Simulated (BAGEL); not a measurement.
# The cost of calculations on C3H4FP

C3H4FP (SMILES C=CC(F)=P) has 9 atoms, and is taken here as neutral and with spin multiplicity 1. A run at the B3LYP/cc-pVDZ level (94 basis functions) needed 17 s in BAGEL, on 1 thread of an Intel Xeon Platinum 8259CL (Cascade Lake). Every run below took under a minute.

Neighbour distances include: C–P 1.69 Å, C–F 1.36 Å, C–C 1.33 to 1.44 Å, P–H 1.40 Å. Single points, run with BAGEL 1.2.2. Settings: cc-pVDZ (94 functions); density fitting with qzvpp-jkfit. Hardware for each run: 1 thread of an Intel Xeon Platinum 8259CL (Cascade Lake).
- HF: 2.6 s; energy −556.04912 hartree, HOMO–LUMO gap 9.78 eV, dipole 2.99 D
- B3LYP: 17 s; energy −557.88244 hartree, HOMO–LUMO gap 4.05 eV, dipole 2.39 D
- PBE0: 14 s; energy −557.49789 hartree, HOMO–LUMO gap 4.42 eV, dipole 2.52 D

No ratio to HF is drawn for B3LYP or PBE0, because of a very short run.

The B3LYP run was launched with `BAGEL_NUM_THREADS=1 BAGEL input.json > input.out`.

Times are wall-clock times, each measured once on a host shared with other jobs, which makes it rough. Results belong to these settings; their convergence is not shown here.
